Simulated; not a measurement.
# The cost of calculations on C9H7NO2RuS

C9H7NO2RuS has 21 atoms, and is taken here as neutral and with spin multiplicity 1. A run at the RPA@PBE/def2-SVP level (252 basis functions) finished in 25 s, on 4 threads of an Arm Neoverse V1, building on an earlier run.

Neighbour distances include: Ru–S 2.42 Å, Ru–C 1.86 to 2.34 Å, C–S 1.68 Å, C–O 1.15 Å. Single points, run with an electronic-structure code. Settings: no search from other starts. Each run used 4 threads of an Arm Neoverse V1.

| Method | Basis | Energy (hartree) | Correlation energy (hartree) | HOMO–LUMO gap (eV) | Dipole (D) | Wall time | Notes |
| --- | --- | --- | --- | --- | --- | --- | --- |
| PBE-D4 | def2-SVP (252 functions) | −1044.29555 | – | 2.48 | – | 8.6 s | core potential; started from an earlier run |
| r²SCAN-D4 | def2-TZVP (491 functions) | −1045.56237 | – | 2.82 | 7.05 | 46 s | core potential; started from an earlier run; also forces |
| HF | STO-3G (103 functions) | −5333.11405 | – | 11.85 | – | 2.2 s |  |
| PBE0-D4 | def2-SVP (252 functions) | −1044.27846 | – | 4.52 | – | 14 s | core potential; started from an earlier run |
| MP2 | def2-SVP (252 functions) | −1042.53051 | −2.34628 | – | – | 14 s | 17 frozen orbitals; core potential; started from an earlier run |
| RPA@PBE | def2-SVP (252 functions) | −1043.44994 | −3.42083 | – | – | 25 s | 17 frozen orbitals; core potential; started from an earlier run |

No ratio to PBE-D4/def2-SVP is drawn for the higher levels, because of different settings or a start from an earlier run.

The RPA@PBE/def2-SVP run was launched with `dft run in.yaml --threads 4 --pin off --events-out ev --progress --plain --max-ram 6963MiB`.

Each time is the wall time of a single run on a shared host, where other jobs can slow it. The program was a development build of December 2026, and later builds may differ in speed. Results belong to these settings; their convergence is not shown here.
